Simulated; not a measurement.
# C9H12: results and run times by method

C9H12 (SMILES CCc1cccc(C)c1) has 21 atoms, and is taken here as neutral and with spin multiplicity 1. A run at the CCSD(T)/def2-TZVPP level (447 basis functions) finished in 28 s, on one NVIDIA H100 GPU and 2 threads of an AMD EPYC 7R13 (Zen 3).

Neighbour distances: C–C 1.39 to 1.53 Å, C–H 1.08 to 1.09 Å. Single points, computed with an electronic-structure code. Each run used one NVIDIA H100 GPU and 2 threads of an AMD EPYC 7R13 (Zen 3).

| Method | Basis | Energy (hartree) | Correlation energy (hartree) | HOMO–LUMO gap (eV) | Dipole (D) | Wall time | Notes |
| --- | --- | --- | --- | --- | --- | --- | --- |
| LDA | def2-TZVPP (447 functions) | −347.04595 | – | 4.77 | – | 2.3 s |  |
| BLYP-D4 | def2-TZVPP (447 functions) | −350.18378 | – | 4.80 | – | 2.8 s |  |
| B97M-V | def2-TZVPP (447 functions) | −350.34353 | – | 5.20 | – | 3.9 s |  |
| r²SCAN-D4 | def2-TZVPP (447 functions) | −350.11266 | – | 5.17 | 0.39 | 3.8 s | also forces |
| CAM-B3LYP-D4 | def2-TZVPP (447 functions) | −350.13162 | – | 8.96 | – | 2.8 s |  |
| HSE06-D4 | def2-TZVPP (447 functions) | −349.88593 | – | 5.93 | – | 2.7 s |  |
| PBE0-D4 | def2-TZVPP (447 functions) | −349.90825 | – | 6.70 | – | 2.5 s |  |
| B2PLYP | def2-TZVPP (447 functions) | −349.99583 | – | – | – | 4.0 s | 9 frozen orbitals |
| MP2 | def2-QZVPP (873 functions) | −349.51816 | −1.56712 | – | – | 16 s | 9 frozen orbitals |
| RPA@PBE | def2-TZVPP (447 functions) | −350.24953 | −2.39019 | – | – | 3.6 s | 9 frozen orbitals |
| CCSD(T) | def2-TZVPP (447 functions) | −349.53810 | −1.60207 | – | – | 28 s | 9 frozen orbitals |

No ratio to LDA/def2-TZVPP is drawn for the higher levels, because of different settings or a GPU on a shared host.

The CCSD(T)/def2-TZVPP run was launched with `dft run in.yaml --threads 2 --pin off --events-out ev --progress --plain --max-ram 22528MiB --backend cuda --devices 0, --max-vram 18GiB`.

Each time is the wall time of a single run on a host shared with other jobs, which makes it rough. Other jobs may have used the GPU too. The times of the program are those of a development build of December 2026. Unless noted, its times include a search for a lower state from other starts. The results hold for the settings shown, and need not be converged.
